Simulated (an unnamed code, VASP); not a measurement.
# Timings for CaSiH6: r²SCAN

The system is a crystal of composition CaSiH6. A relaxation of cell and atoms at the r²SCAN+rVV10 level (8 atoms, 6×6×6 k mesh) finished in 37 min in VASP, with 1 MPI rank on an Intel Xeon Platinum 8259CL (Cascade Lake).

Starting cell: 8 atoms, space group R-3m, edges of 4.127 Å, angles of 99.6°, 8.37 Å³ per atom. Relaxation of cell and atoms, run with VASP 6.6.1. Settings: plane waves to 600 eV with PAW (Ca_sv, H, Si); a 6×6×6 k mesh; no spin polarisation. r²SCAN+rVV10 took 37 min with 1 MPI rank on an Intel Xeon Platinum 8259CL (Cascade Lake). Result: relaxed volume 8.53 Å³/atom, gap 2.15 eV.

The time of r²SCAN+rVV10 includes a first step with PBE, which took 65 s.

Starting cell: 8 atoms, space group P1, edges of 4.110, 4.074 and 4.203 Å, angles of 99.8°, 100.4° and 99.4°, 8.36 Å³ per atom. Relaxation of cell and atoms, computed with the unnamed code. Settings: plane waves to 420 eV with PAW; a 4×4×4 k mesh; no spin polarisation; PBEsol. Result: relaxed volume 8.18 Å³/atom, gap 1.56 eV.

Each step of the r²SCAN+rVV10 run was launched with `mpirun -np 1 vasp_std > vasp.out`.

Each time is the wall time of a single run on a host shared with other jobs, which makes it rough. The unnamed code was a development build of December 2026. Gaps are read on the k mesh, which can miss the band edges. Results belong to these settings; their convergence is not shown here.
